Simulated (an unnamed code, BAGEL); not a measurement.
# The cost of calculations on GaBNH4F

GaBNH4F (SMILES B[NH][GaH][F]) has 8 atoms, and is taken here as neutral and with spin multiplicity 3, which need not be its ground state. A run at the r²SCAN-D4/def2-SVP level (94 basis functions) needed 4.2 s in the unnamed code, on 2 threads of an Intel Xeon Platinum 8259CL (Cascade Lake). Every run below took under a minute.

Neighbour distances include: Ga–F 1.75 Å, Ga–N 1.86 Å, B–N 1.40 Å, Ga–H 1.53 Å. Single point, run with the unnamed code. Settings: def2-SVP (94 functions); unrestricted; no search from other starts. r²SCAN-D4 took 4.2 s on 2 threads of an Intel Xeon Platinum 8259CL (Cascade Lake). Result: energy −2106.09394 hartree.

Another geometry was used too. Neighbour distances include: Ga–F 1.74 Å, Ga–N 1.86 Å, B–N 1.40 Å, Ga–H 1.53 Å. Single point, run with BAGEL 1.2.2. Settings: def2-SVP (94 functions); unrestricted; density fitting with qzvpp-jkfit. HF took 21 s on 1 thread of an Intel Xeon at 2.5 GHz (Skylake/Cascade Lake). Result: energy −2103.60003 hartree, dipole 2.27 D.

The r²SCAN-D4 run was launched with `dft run input.yaml --threads 2 --pin off --max-ram 4350MiB --events-out events.jsonl --progress --plain --runs-dir runs`.

Times are wall-clock times, each measured once on a shared host, where other jobs can slow it. The unnamed code was a development build of December 2026, and later builds may differ in speed. Results belong to these settings; their convergence is not shown here.
